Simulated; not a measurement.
How long does CCSD(T) take for CdSi2N2H8?

CdSi2N2H8 (SMILES [NH2][Cd][N]([SiH3])[SiH3]) has 13 atoms, and is taken here as neutral and with spin multiplicity 1. A run at the CCSD(T)/def2-SVP level (135 basis functions) took 45 s, on 8 threads of an Intel Xeon at 2.5 GHz. Every run below took under a minute.

Neighbour distances: Cd–N 2.00 to 2.02 Å, Si–N 1.72 Å, Si–H 1.49 Å, N–H 1.01 Å. Single points, computed with an electronic-structure code. Settings: core potential. Each one ran with 8 threads of an Intel Xeon at 2.5 GHz.

Method      Basis                       Energy (hartree)  Correlation energy (hartree)  HOMO–LUMO gap (eV)  Dipole (D)  Wall time  Notes
LDA         def2-TZVPP (314 functions)  −857.60518        –                             3.79                –           11 s
revPBE-D4   def2-TZVPP (314 functions)  −861.08971        –                             3.92                –           13 s
B97M-V      def2-TZVPP (314 functions)  −860.99863        –                             4.21                –           26 s
r²SCAN-D4   def2-TZVPP (314 functions)  −861.11539        –                             4.37                2.05        21 s       also forces
HSE06-D4    def2-TZVPP (314 functions)  −860.77172        –                             5.25                –           17 s
PBE0-D4     def2-TZVPP (314 functions)  −860.79276        –                             6.01                –           16 s
r²SCAN0-D4  def2-TZVPP (314 functions)  −861.05507        –                             6.34                –           17 s
PBE-QIDH    def2-TZVPP (314 functions)  −860.55964        –                             –                   –           27 s       12 frozen orbitals
MP2         def2-TZVPP (314 functions)  −859.80364        −1.41089                      –                   –           20 s       12 frozen orbitals
RPA@PBE     def2-TZVPP (314 functions)  −860.45728        −2.14670                      –                   –           14 s       12 frozen orbitals
CCSD(T)     def2-SVP (135 functions)    −859.00267        −0.99567                      –                   –           45 s       12 frozen orbitals

No ratio to LDA/def2-TZVPP is drawn for the higher levels, because of different settings or possibly different loads on the hosts.

The CCSD(T)/def2-SVP run was launched with:
    dft run in.yaml --threads 8 --pin off --events-out ev --progress --plain --max-ram 20889MiB

Times are wall-clock times, each measured once on a host shared with other jobs, which makes it rough. The program was a development build of December 2026, and later builds may differ in speed. Unless noted, its times include a search for a lower state from other starts. Results belong to these settings; their convergence is not shown here.
